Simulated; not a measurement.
# What PBE and r²SCAN cost for Mo6H

The system is a crystal of composition Mo6H. A run at the r²SCAN level (7 atoms, 10×10×4 k mesh) finished in 32 s, on 1 thread of an Intel Xeon at 2.7 GHz. Every run below took under a minute.

Cell: 7 atoms, space group P4/mmm, edges of 3.137, 3.137 and 9.911 Å, angles of 90°, 13.93 Å³ per atom. Single points with forces and stress, run with an electronic-structure code. Settings: no spin polarisation. Each run used 1 thread of an Intel Xeon at 2.7 GHz.

| Method | Basis | k mesh | Gap (eV) | Pressure (GPa) | Largest force (eV/Å) | Wall time |
| --- | --- | --- | --- | --- | --- | --- |
| PBE | PAW, 420 eV | 8×8×2 | none | 0.3 | 0.089 | 9.2 s |
| r²SCAN | PAW, 500 eV | 10×10×4 | none | −2.6 | 0.088 | 32 s |

No ratio is drawn from the two times, since the runs differ in settings.

The r²SCAN run was launched with `dft run input.yaml --threads 1 --pin off --max-ram 2560MiB --backend cpu --events-out ev --progress --plain --runs-dir out`.

Times are wall-clock times, each measured once on a host shared with other jobs, which makes it rough. The program was a development build of December 2026, and later builds may differ in speed. Results belong to these settings; their convergence is not shown here.
